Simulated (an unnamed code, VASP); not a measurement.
Al31GeP32: PBEsol and HSE06

The system is a supercell of composition Al31GeP32 with a charge of −1 per cell. A run at the HSE06 level (64 atoms, 1×1×1 shifted k mesh) took 11 s in the unnamed code, on one NVIDIA GB200 GPU and 8 threads of an Arm Neoverse V2.

Cell: 64 atoms, edges of 10.940 Å, angles of 90°, 20.46 Å³ per atom. Single point with forces, populations and analysis of states, computed with the unnamed code. Settings: plane waves to 420 eV with PAW; a 1×1×1 shifted k mesh; no spin polarisation; symmetry off. HSE06 took 11 s on one NVIDIA GB200 GPU and 8 threads of an Arm Neoverse V2. Result: gap 0.67 eV, largest force 0.175 eV/Å.

The cell is the same as above. Single point with forces and stress, run with VASP 6.6.1. Settings: plane waves to 410 eV with PAW (Al, Ge_d, P); a 1×1×1 shifted k mesh; no spin polarisation; symmetry off. PBEsol result: largest force 0.502 eV/Å.

The forces show that the atoms are well away from equilibrium.

The HSE06 run was launched with:
    dft run in.yaml --threads 8 --pin off --max-ram 118750MiB --runs-dir r --events-out ev --progress --plain --backend cuda --devices 0, --max-vram 170GiB

Times are wall-clock times, each measured once on a host shared with other jobs, which makes it rough. Other jobs may have used the GPU too. The times of the unnamed code are those of a development build of December 2026. Gaps lie between the cell's highest filled and lowest empty level on the k mesh. The results hold for the settings shown, and need not be converged.
